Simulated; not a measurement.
# What MP2 and CCSD(T) cost for C4H5AlN2

C4H5AlN2 has 12 atoms, and is taken here as neutral and with spin multiplicity 1. A run at the CCSD(T)/def2-SVP level (127 basis functions) finished in 20 s, on 2 threads of an Intel Xeon Platinum 8375C (Ice Lake). Every run below took under a minute.

Neighbour distances include: Al–N 2.18 Å, Al–C 1.99 to 2.12 Å, C–N 1.17 to 1.19 Å, C–C 1.41 to 1.44 Å. Single points, run with an electronic-structure code. Hardware for each run: 2 threads of an Intel Xeon Platinum 8375C (Ice Lake).

| Method | Basis | Energy (hartree) | Correlation energy (hartree) | Wall time | Notes |
| --- | --- | --- | --- | --- | --- |
| MP2 | def2-TZVPP (298 functions) | −506.38584 | −1.09840 | 14 s | 11 frozen orbitals |
| CCSD(T) | def2-SVP (127 functions) | −505.87966 | −0.98244 | 20 s | 11 frozen orbitals |

No ratio is drawn from the two times, since the runs differ in settings.

The CCSD(T)/def2-SVP run was launched with `dft run input.yaml --threads 2 --pin off --max-ram 5220MiB --events-out events.jsonl --progress --plain --runs-dir runs`.

Each time is the wall time of a single run on a host shared with other jobs, which makes it rough. The program was a development build of December 2026, and later builds may differ in speed. Unless noted, its times include a search for a lower state from other starts. Results belong to these settings; their convergence is not shown here.
